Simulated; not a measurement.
# The cost of calculations on C5H3

C5H3 (SMILES C#CC#C[CH2-]) has 8 atoms, and is taken here with a charge of −1 and with spin multiplicity 1. A run at the CCSD(T)/def2-SVPD level (124 basis functions) needed 15 s, on 2 threads of an Arm Neoverse V2. Every run below took under a minute.

Neighbour distances: C–C 1.26 to 1.35 Å, C–H 1.09 Å. Single points, computed with an electronic-structure code. Each one ran with 2 threads of an Arm Neoverse V2.

| Method | Basis | Energy (hartree) | Correlation energy (hartree) | HOMO–LUMO gap (eV) | Wall time | Notes |
| --- | --- | --- | --- | --- | --- | --- |
| PBE0 | def2-TZVPD (212 functions) | −192.04038 | – | 4.03 | 4.5 s | also forces |
| MP2 | def2-TZVPPD (236 functions) | −191.78424 | −0.79164 | – | 6.0 s | 5 frozen orbitals |
| CCSD(T) | def2-SVPD (124 functions) | −191.52412 | −0.74277 | – | 15 s | 5 frozen orbitals |

No ratio to PBE0/def2-TZVPD is drawn for MP2/def2-TZVPPD or CCSD(T)/def2-SVPD, since the runs differ in settings.

Another geometry was used too. Neighbour distances: C–C 1.24 to 1.34 Å, C–H 1.07 to 1.09 Å. Single point, run with an electronic-structure code. Settings: def2-SVPD (124 functions); no search from other starts. r²SCAN-D4 took 1.6 s on 2 threads of an Arm Neoverse V2. Result: energy −191.95401 hartree.

The CCSD(T)/def2-SVPD run was launched with `dft run input.yaml --threads 2 --pin off --max-ram 4350MiB --events-out events.jsonl --progress --plain --runs-dir runs`.

Times are wall-clock times, each measured once on a shared host, where other jobs can slow it. The times of the program are those of a development build of December 2026. Unless noted, its times include a search for a lower state from other starts. The results hold for the settings shown, and need not be converged.
